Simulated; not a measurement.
# The cost of calculations on SiNH3OBr

SiNH3OBr (SMILES N[SiH][O].[Br]) has 7 atoms, and is taken here as neutral and with spin multiplicity 2. A run at the r²SCAN-D4/def2-SVP level (93 basis functions) needed 2.4 s, on 2 threads of an Arm Neoverse V2. Every run below took under ten seconds.

Neighbour distances: Si–O 1.50 Å, Si–N 1.72 Å, Si–H 1.44 Å, N–H 1.01 Å. No bond of normal length joins Br and SiNH3O, which come within 2.90 Å. Single points, computed with an electronic-structure code. Settings: unrestricted. Hardware for each run: 2 threads of an Arm Neoverse V2.
- r²SCAN-D4 (def2-SVP, 93 functions; no search from other starts): 2.4 s; energy −2994.81762 hartree
- HF (STO-3G, 40 functions): 1.8 s; energy −2959.49945 hartree

No cost ratio is given, since the runs differ in settings. ⟨S²⟩ of the unrestricted determinant reaches 1.08, against 0.75 for a pure spin state.

The r²SCAN-D4/def2-SVP run was launched with `dft run input.yaml --threads 2 --pin off --max-ram 4350MiB --events-out events.jsonl --progress --plain --runs-dir runs`.

Times are wall-clock times, each measured once on a host shared with other jobs, which makes it rough. The program was a development build of December 2026, and later builds may differ in speed. Unless noted, its times include a search for a lower state from other starts. The results hold for the settings shown, and need not be converged.
